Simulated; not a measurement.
# Timings for BH3: PBE and r²SCAN

The system is a crystal of composition BH3. A relaxation of cell and atoms at the r²SCAN level (8 atoms, 6×6×4 k mesh) finished in 65 s, on 1 thread of a virtual AMD Turin (Zen 5).

Starting cell: 8 atoms, space group P6_3/mmc, edges of 4.853, 4.853 and 3.896 Å, angles of 90°, 90° and 120°, 9.93 Å³ per atom. Relaxations of cell and atoms, run with an electronic-structure code. Settings: a 6×6×4 k mesh; no spin polarisation.
- PBE (plane waves to 420 eV with PAW): 14 s on 1 thread of an Intel Xeon 6975P-C (Granite Rapids); relaxed volume 6.10 Å³/atom, no gap
- r²SCAN (plane waves to 500 eV with PAW): 65 s on 1 thread of a virtual AMD Turin (Zen 5); relaxed volume 6.23 Å³/atom, no gap

No ratio is drawn from the two times, since the runs differ in hardware and settings.

The r²SCAN run was launched with `dft run input.yaml --threads 1 --pin off --max-ram 3072MiB --backend cpu --events-out ev --progress --plain --runs-dir out`.

Each time is the wall time of a single run on a shared host, where other jobs can slow it. The times of the program are those of a development build of December 2026. Results belong to these settings; their convergence is not shown here.
